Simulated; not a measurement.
Timings for CH5NO2Sn: LDA, CCSD(T) and more

CH5NO2Sn (SMILES [NH2][SnH]([OH])[CH]=O) has 10 atoms, and is taken here as neutral and with spin multiplicity 1. A run at the CCSD(T)/def2-TZVPP level (244 basis functions) needed 3.4 min, on 4 threads of an Arm Neoverse V2.

Neighbour distances include: Sn–O 1.97 Å, Sn–N 2.02 Å, Sn–C 2.21 Å, C–O 1.20 Å. Single points, computed with an electronic-structure code. Settings: core potential. Each run used 4 threads of an Arm Neoverse V2.

Method     Basis                       Energy (hartree)  Correlation energy (hartree)  HOMO–LUMO gap (eV)  Dipole (D)  Wall time  Notes
LDA        def2-TZVPP (244 functions)  −458.47811        –                             2.62                –           1.1 s
revPBE-D4  def2-TZVPP (244 functions)  −460.70492        –                             2.78                –           1.7 s
B97M-V     def2-TZVPP (244 functions)  −460.65814        –                             3.39                –           6.5 s
r²SCAN-D4  def2-TZVPP (244 functions)  −460.66744        –                             3.19                2.07        3.7 s      also forces
HSE06-D4   def2-TZVPP (244 functions)  −460.43573        –                             4.45                –           2.7 s
LC-ωPBE    def2-TZVPP (244 functions)  −460.59727        –                             10.30               –           2.3 s
PBE0-D4    def2-TZVPP (244 functions)  −460.44938        –                             5.24                –           2.4 s
B2PLYP     def2-TZVPP (244 functions)  −460.33116        –                             –                   –           5.0 s      8 frozen orbitals
MP2        def2-QZVPP (460 functions)  −459.86301        −1.45054                      –                   –           16 s       8 frozen orbitals
RPA@PBE    def2-TZVPP (244 functions)  −460.10349        −1.77875                      –                   –           6.5 s      8 frozen orbitals
CCSD(T)    def2-TZVPP (244 functions)  −459.62791        −1.22950                      –                   –           3.4 min    8 frozen orbitals

On like hardware and at like settings, B2PLYP/def2-TZVPP took about 4.5 times as long as LDA/def2-TZVPP, RPA@PBE/def2-TZVPP about 5.9 times and CCSD(T)/def2-TZVPP about 180 times. No ratio to LDA/def2-TZVPP is drawn for r²SCAN-D4/def2-TZVPP or MP2/def2-QZVPP, since the runs differ in settings.

The CCSD(T)/def2-TZVPP run was launched with:
    dft run in.yaml --threads 4 --pin off --events-out ev --progress --plain --max-ram 10444MiB

Each time is the wall time of a single run on a shared host, where other jobs can slow it. The times of the program are those of a development build of December 2026. Unless noted, its times include a search for a lower state from other starts. The results hold for the settings shown, and need not be converged.
